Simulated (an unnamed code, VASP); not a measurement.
# Sr8Hf8AlO24: results and run times by method

The system is a supercell of composition Sr8Hf8AlO24 with a charge of +2 per cell. A run at the HSE06 level (41 atoms, 1×1×1 shifted k mesh) took 78 min in VASP, with 8 MPI ranks on an Intel Xeon Platinum 8488C (Sapphire Rapids).

Cell: 41 atoms, edges of 8.211 Å, angles of 90°, 13.50 Å³ per atom. Single point with forces, stress, populations and fields on a grid, computed with VASP 6.6.1. Settings: plane waves to 520 eV with PAW (Al, Hf_pv, O, Sr_sv); a 1×1×1 shifted k mesh; spin-polarised; symmetry off. HSE06 (PRECFOCK = Fast) took 78 min with 8 MPI ranks on an Intel Xeon Platinum 8488C (Sapphire Rapids). Result: largest force 0.256 eV/Å, net moment 1.00 μB.

The time of HSE06 includes a first step with PBE, which took 3.2 min.

Starting cell: 41 atoms, edges of 8.211 Å, angles of 90°, 13.50 Å³ per atom. Its atoms' positions may differ from those above. Relaxation of the atoms, run with the unnamed code. Further output: populations. Settings: plane waves to 420 eV with PAW; a 1×1×1 shifted k mesh; spin-polarised; symmetry off; PBEsol. Result: gap 1.16 eV, net moment 1.00 μB.

Each step of the HSE06 run was launched with `mpirun -np 8 vasp_std > vasp.out`.

Times are wall-clock times, each measured once on a host shared with other jobs, which makes it rough. The unnamed code was a development build of December 2026. Gaps lie between the cell's highest filled and lowest empty level on the k mesh. The 1×1×1 mesh is coarse, and a denser one would cost more. The results hold for the settings shown, and need not be converged.
